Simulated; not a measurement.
# What PBEsol and HSE06 cost for Li63GeO32

The system is a supercell of composition Li63GeO32 with a charge of −1 per cell. A run at the HSE06 level (96 atoms, 1×1×1 shifted k mesh) needed 3.7 min, on 7 threads of an Arm Neoverse V2. Every run below took under five minutes.

Cell: 96 atoms, edges of 9.160 Å, angles of 90°, 8.01 Å³ per atom. Single point with forces, populations and analysis of states, run with an electronic-structure code. Settings: plane waves to 420 eV with PAW; a 1×1×1 shifted k mesh; no spin polarisation; symmetry off. HSE06 took 3.7 min on 7 threads of an Arm Neoverse V2. Result: gap 2.59 eV, largest force 0.115 eV/Å.

Starting cell: 96 atoms, edges of 9.160 Å, angles of 90°, 8.01 Å³ per atom. Its atoms' positions may differ from those above. Relaxation of the atoms, run with an electronic-structure code. Further output: populations. Settings: plane waves to 420 eV with PAW; a 1×1×1 shifted k mesh; no spin polarisation; symmetry off. PBEsol took 2.4 min on 7 threads of an Arm Neoverse V2. Result: gap 1.54 eV.

The HSE06 run was launched with `dft run in.yaml --threads 7 --pin off --max-ram 13300MiB --runs-dir r --events-out ev --progress --plain`.

Times are wall-clock times, each measured once on a host shared with other jobs, which makes it rough. The program was a development build of December 2026, and later builds may differ in speed. Gaps lie between the cell's highest filled and lowest empty level on the k mesh. Results belong to these settings; their convergence is not shown here.
